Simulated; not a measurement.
C5H4ClPS: results and run times by method

C5H4ClPS (SMILES Sc1cccc(Cl)p1) has 12 atoms, and is taken here as neutral and with spin multiplicity 1. A run at the r²SCAN-D4/def2-SVP level (144 basis functions) took 6.0 s, on 2 threads of an Arm Neoverse V1. Every run below took under ten seconds.

Neighbour distances include: C–Cl 1.73 Å, C–S 1.77 Å, C–P 1.74 to 1.75 Å, C–C 1.38 to 1.39 Å. Single points, run with an electronic-structure code. Hardware for each run: 2 threads of an Arm Neoverse V1.

Method     Basis                     Energy (hartree)  HOMO–LUMO gap (eV)  Wall time  Notes
r²SCAN-D4  def2-SVP (144 functions)  −1391.96426       3.34                6.0 s      no search from other starts
HF         STO-3G (56 functions)     −1373.98956       –                   0.49 s

No cost ratio is given, since the runs differ in settings.

The r²SCAN-D4/def2-SVP run was launched with:
    dft run input.yaml --threads 2 --pin off --max-ram 5220MiB --events-out events.jsonl --progress --plain --runs-dir runs

Each time is the wall time of a single run on a host shared with other jobs, which makes it rough. The times of the program are those of a development build of December 2026. Unless noted, its times include a search for a lower state from other starts. The results hold for the settings shown, and need not be converged.
